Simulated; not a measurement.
# Timings for C4H6: HF and r²SCAN

C4H6 (SMILES [CH]1C[CH+]C1) has 10 atoms, and is taken here with a charge of +1 and with spin multiplicity 2. A run at the r²SCAN-D4/def2-SVP level (86 basis functions) needed 2.5 s, on 2 threads of an Arm Neoverse V1. Every run below took under ten seconds.

Neighbour distances: C–C 1.47 Å, C–H 1.07 to 1.10 Å. Single points, run with an electronic-structure code. Settings: unrestricted. Hardware for each run: 2 threads of an Arm Neoverse V1.
- r²SCAN-D4 (def2-SVP, 86 functions; no search from other starts): 2.5 s; energy −155.39254 hartree
- HF (STO-3G, 26 functions): 0.20 s; energy −152.74779 hartree

No cost ratio is given, since the runs differ in settings.

The r²SCAN-D4/def2-SVP run was launched with `dft run input.yaml --threads 2 --pin off --max-ram 4350MiB --events-out events.jsonl --progress --plain --runs-dir runs`.

Each time is the wall time of a single run on a host shared with other jobs, which makes it rough. The times of the program are those of a development build of December 2026. Unless noted, its times include a search for a lower state from other starts. The results hold for the settings shown, and need not be converged.
